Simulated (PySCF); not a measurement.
# What CAM-B3LYP and PBE0 cost for C5H2F3NS

C5H2F3NS (SMILES FC(F)=C(F)c1cnsc1) has 12 atoms, and is taken here as neutral and with spin multiplicity 1. A TDDFT calculation at the PBE0/def2-SVPD level (232 basis functions) took 97 s in PySCF, on 1 thread of an Arm Neoverse N1. Every run below took under five minutes.

Neighbour distances include: N–S 1.63 Å, C–S 1.70 Å, C–F 1.32 to 1.35 Å, C–N 1.30 Å. TDDFT calculation with polarisability and fields on a grid, computed with PySCF 2.14.0 (with in-house routines). Settings: def2-SVPD (232 functions); density fitting. PBE0 (6 singlets and 2 triplets) took 97 s on 1 thread of an Arm Neoverse N1. Result: lowest singlet excitation 4.96 eV, HOMO–LUMO gap 5.54 eV.

Another geometry was used too. Neighbour distances include: N–S 1.65 Å, C–S 1.70 Å, C–F 1.30 to 1.34 Å, C–N 1.31 Å. TDDFT calculation with polarisability, run with PySCF 2.14.0 (with in-house routines). Settings: def2-SVPD (232 functions); density fitting; continuum solvent, chloroform. CAM-B3LYP (6 singlets) took 92 s on 1 thread of an Arm Neoverse N1. Result: lowest singlet excitation 5.03 eV, HOMO–LUMO gap 7.74 eV.

Each time is the wall time of a single run on a host shared with other jobs, which makes it rough. Results belong to these settings; their convergence is not shown here.
